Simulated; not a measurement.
# Timings for CLiOSe: HF and r²SCAN

CLiOSe (SMILES [Se]=[C]1[Li-][O]1) has 4 atoms, and is taken here with a charge of −1 and with spin multiplicity 1. A run at the r²SCAN-D4/def2-SVPD level (96 basis functions) took 1.6 s, on 2 threads of an Arm Neoverse V2. Every run below took under ten seconds.

Neighbour distances: C–Se 1.94 Å, C–O 1.25 Å, Li–O 1.85 Å, Li–C 1.83 Å. Single points, computed with an electronic-structure code. Each run used 2 threads of an Arm Neoverse V2.

| Method | Basis | Energy (hartree) | Wall time | Notes |
| --- | --- | --- | --- | --- |
| r²SCAN-D4 | def2-SVPD (96 functions) | −2521.99189 | 1.6 s | no search from other starts |
| HF | STO-3G (33 functions) | −2492.01897 | 0.14 s |  |

No cost ratio is given, since the runs differ in settings.

The r²SCAN-D4/def2-SVPD run was launched with `dft run input.yaml --threads 2 --pin off --max-ram 4350MiB --events-out events.jsonl --progress --plain --runs-dir runs`.

Each time is the wall time of a single run on a shared host, where other jobs can slow it. The program was a development build of December 2026, and later builds may differ in speed. Unless noted, its times include a search for a lower state from other starts. The results hold for the settings shown, and need not be converged.
